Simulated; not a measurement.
What PBE and CCSD(T) cost for CHGe2

CHGe2 has 4 atoms, and is taken here with a charge of +1 and with spin multiplicity 3, which need not be its ground state. A run at the CCSD(T)/cc-pVDZ level (73 basis functions) needed 87 s, on 1 thread of an Arm Neoverse V1.

Neighbour distances: Ge–C 1.78 to 1.79 Å, Ge–H 1.58 Å. Single points, run with an electronic-structure code. Settings: cc-pVDZ (73 functions); unrestricted. Each one ran with 1 thread of an Arm Neoverse V1.

Method   Energy (hartree)  Correlation energy (hartree)  Wall time  Notes
PBE      −4191.53998       –                             11 s
r²SCAN   −4192.16566       –                             30 s
HF       −4188.73333       –                             20 s
B3LYP    −4192.30648       –                             16 s
PBE0     −4191.63959       –                             13 s
ωB97M-V  −4191.96954       –                             55 s
B2PLYP   −4191.34067       –                             21 s       29 frozen orbitals
RPA@PBE  −4189.11341       −0.44518                      21 s       29 frozen orbitals
CCSD(T)  −4189.00488       −0.27155                      87 s       29 frozen orbitals

No ratio to PBE is drawn for the higher levels, because of searches for a lower state.

The CCSD(T) run was launched with:
    dft run in.yaml --threads 1 --pin off --events-out ev --progress --plain --max-ram 2393MiB

Each time is the wall time of a single run on a shared host, where other jobs can slow it. The times of the program are those of a development build of December 2026. Unless noted, its times include a search for a lower state from other starts. Results belong to these settings; their convergence is not shown here.
